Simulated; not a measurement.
# The cost of calculations on GeH2SeF2

GeH2SeF2 (SMILES [F][GeH]([F])[SeH]) has 6 atoms, and is taken here as neutral and with spin multiplicity 1. A run at the CCSD(T)/def2-TZVPP level (186 basis functions) took 74 s, on 4 threads of an Arm Neoverse V2. Every run below took under five minutes.

Neighbour distances: Ge–Se 2.32 Å, Ge–F 1.72 Å, Se–H 1.47 Å, Ge–H 1.53 Å. Single points, run with an electronic-structure code. Each run used 4 threads of an Arm Neoverse V2.

| Method | Basis | Energy (hartree) | Correlation energy (hartree) | HOMO–LUMO gap (eV) | Dipole (D) | Wall time | Notes |
| --- | --- | --- | --- | --- | --- | --- | --- |
| LDA | def2-TZVPP (186 functions) | −4671.78669 | – | 4.69 | – | 0.70 s |  |
| BLYP-D4 | def2-TZVPP (186 functions) | −4679.72924 | – | 4.66 | – | 1.1 s |  |
| B97M-V | def2-TZVPP (186 functions) | −4678.74483 | – | 5.43 | – | 5.5 s |  |
| r²SCAN-D4 | def2-TZVPP (186 functions) | −4679.54482 | – | 5.34 | 2.70 | 3.0 s | also forces |
| HSE06-D4 | def2-TZVPP (186 functions) | −4678.90532 | – | 6.14 | – | 2.0 s |  |
| PBE0-D4 | def2-TZVPP (186 functions) | −4678.90977 | – | 6.92 | – | 1.9 s |  |
| ωB97X-V | def2-TZVPP (186 functions) | −4679.16391 | – | 11.37 | – | 4.9 s |  |
| PBE-QIDH | def2-TZVPP (186 functions) | −4678.24214 | – | – | – | 3.4 s | 20 frozen orbitals |
| MP2 | def2-QZVPP (352 functions) | −4677.19233 | −1.63781 | – | – | 12 s | 20 frozen orbitals |
| RPA@PBE | def2-TZVPP (186 functions) | −4676.91431 | −1.53777 | – | – | 2.7 s | 20 frozen orbitals |
| CCSD(T) | def2-TZVPP (186 functions) | −4676.51758 | −1.06267 | – | – | 74 s | 20 frozen orbitals |

At the same numerical settings on the same kind of machine, PBE-QIDH/def2-TZVPP took about 2.9 times as long as BLYP-D4/def2-TZVPP, RPA@PBE/def2-TZVPP about 2.3 times and CCSD(T)/def2-TZVPP about 64 times. No ratio to BLYP-D4/def2-TZVPP is drawn for r²SCAN-D4/def2-TZVPP or MP2/def2-QZVPP, since the runs differ in settings.

The CCSD(T)/def2-TZVPP run was launched with `dft run in.yaml --threads 4 --pin off --events-out ev --progress --plain --max-ram 10444MiB`.

Each time is the wall time of a single run on a shared host, where other jobs can slow it. The times of the program are those of a development build of December 2026. Unless noted, its times include a search for a lower state from other starts. The results hold for the settings shown, and need not be converged.
